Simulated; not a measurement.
# What PBEsol and r²SCAN cost for Sc2CCl2

The system is a crystal of composition Sc2CCl2. A relaxation of cell and atoms at the r²SCAN+rVV10 level (10 atoms, 12×12×2 k mesh) needed 66 s, on 4 threads of an Arm Neoverse V2.

Starting cell: 10 atoms, space group P6_3/mmc, edges of 3.376, 3.376 and 19.082 Å, angles of 90°, 90° and 120°, 18.84 Å³ per atom. Relaxation of cell and atoms, computed with an electronic-structure code. Further output: fields on a grid. Settings: plane waves to 500 eV with PAW; a 12×12×2 k mesh; no spin polarisation. r²SCAN+rVV10 took 66 s on 4 threads of an Arm Neoverse V2. Result: relaxed volume 18.22 Å³/atom, gap 1.00 eV.

Starting cell: 10 atoms, space group P6_3/mmc, edges of 4.066, 4.066 and 14.448 Å, angles of 90°, 90° and 120°, 20.69 Å³ per atom. Relaxation of cell and atoms, run with an electronic-structure code. Settings: plane waves to 420 eV with PAW; a 6×6×2 k mesh; no spin polarisation. PBEsol took 39 s on 4 threads of an Arm Neoverse V2. Result: relaxed volume 18.84 Å³/atom, gap 0.67 eV.

The r²SCAN+rVV10 run was launched with `dft run input.yaml --threads 4 --pin off --max-ram 4608MiB --backend cpu --events-out ev --progress --plain --runs-dir out`.

Each time is the wall time of a single run on a host shared with other jobs, which makes it rough. The times of the program are those of a development build of December 2026. Gaps are read on the k mesh, which can miss the band edges. The results hold for the settings shown, and need not be converged.
